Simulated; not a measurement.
# The cost of calculations on B4Cl

B4Cl has 5 atoms, and is taken here with a charge of +1 and with spin multiplicity 1. A run at the MP2/def2-TZVP level (161 basis functions) finished in 4.2 s, on 4 threads of an Intel Xeon 6975P-C (Granite Rapids), building on an earlier run.

Neighbour distances: B–Cl 1.63 Å, B–B 1.54 to 1.60 Å. Single points, run with an electronic-structure code. Settings: def2-TZVP (161 functions); no search from other starts; started from an earlier run. Each one ran with 4 threads of an Intel Xeon 6975P-C (Granite Rapids).

| Method | Energy (hartree) | Correlation energy (hartree) | HOMO–LUMO gap (eV) | Wall time | Notes |
| --- | --- | --- | --- | --- | --- |
| PBE-D4 | −558.73855 | – | – | 1.4 s | also forces |
| B97M-V | −559.01505 | – | 0.15 | 3.8 s |  |
| r²SCAN-D4 | −558.97197 | – | 0.08 | 2.2 s |  |
| PBE0-D4 | −558.76676 | – | 1.41 | 1.4 s |  |
| ωB97X-V | −558.94821 | – | 5.49 | 4.4 s |  |
| B2PLYP | −558.83389 | – | – | 2.1 s | 9 frozen orbitals |
| MP2 | −558.19118 | −0.46585 | – | 4.2 s | 9 frozen orbitals |

No ratio to PBE-D4 is drawn for the higher levels, since the runs differ in settings.

The MP2 run was launched with `dft run in.yaml --threads 4 --pin off --events-out ev --progress --plain --max-ram 4787MiB`.

Each time is the wall time of a single run on a shared host, where other jobs can slow it. The program was a development build of December 2026, and later builds may differ in speed. Results belong to these settings; their convergence is not shown here.
